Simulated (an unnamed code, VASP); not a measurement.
# Zr3AlN: results and run times by method

The system is a crystal of composition Zr3AlN. A run at the r²SCAN level (10 atoms, 8×8×4 k mesh) took 36 min in VASP, with 1 MPI rank on an Intel Xeon (Emerald Rapids).

Starting cell: 10 atoms, space group Cmcm, edges of 6.022, 6.022 and 9.010 Å, angles of 90°, 90° and 147.5°, 17.56 Å³ per atom. Relaxation of cell and atoms, computed with the unnamed code. Settings: plane waves to 420 eV with PAW; a 12×12×4 k mesh; no spin polarisation; PBE. Result: relaxed volume 17.56 Å³/atom, no gap.

Another cell: 10 atoms, space group Cmcm, edges of 3.369, 6.016 and 8.994 Å, angles of 90°, 90° and 106.3°, 17.50 Å³ per atom. Single point with forces, stress and fields on a grid, computed with VASP 6.6.1. Settings: plane waves to 660 eV with PAW (Al, N, Zr_sv); an 8×8×4 k mesh; no spin polarisation. r²SCAN took 36 min with 1 MPI rank on an Intel Xeon (Emerald Rapids). Result: no gap, pressure 0.0 GPa, largest force 0.049 eV/Å.

The time of r²SCAN includes a first step with PBE, which took 11 min.

Each step of the r²SCAN run was launched with `mpirun -np 1 vasp_std > vasp.out`.

Each time is the wall time of a single run on a host shared with other jobs, which makes it rough. Results belong to these settings; their convergence is not shown here.
